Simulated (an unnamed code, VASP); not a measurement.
Timings for Pb2TeSe: PBEsol and r²SCAN

The system is a crystal of composition Pb2TeSe. A relaxation of cell and atoms at the r²SCAN+rVV10 level (8 atoms, 6×4×4 k mesh) took 1.8 min in the unnamed code, on 4 threads of an Arm Neoverse V1.

Starting cell: 8 atoms, space group Pmmn, edges of 4.354, 7.642 and 7.514 Å, angles of 90°, 31.25 Å³ per atom. Relaxation of cell and atoms, computed with the unnamed code. Settings: plane waves to 500 eV with PAW; a 6×4×4 k mesh; no spin polarisation. r²SCAN+rVV10 took 1.8 min on 4 threads of an Arm Neoverse V1. Result: relaxed volume 31.93 Å³/atom, gap 0.27 eV.

The cell is the same as at the start above. Single point with forces and stress, computed with VASP 6.6.1. Settings: plane waves to 500 eV with PAW (Pb_d, Se, Te); a 4×4×4 k mesh; no spin polarisation; PBEsol. Result: no gap, pressure 0.0 GPa.

The r²SCAN+rVV10 run was launched with:
    dft run input.yaml --threads 4 --pin off --max-ram 4608MiB --backend cpu --events-out ev --progress --plain --runs-dir out

Each time is the wall time of a single run on a shared host, where other jobs can slow it. The unnamed code was a development build of December 2026, and later builds may differ in speed. Gaps are read on the k mesh, which can miss the band edges. The results hold for the settings shown, and need not be converged.
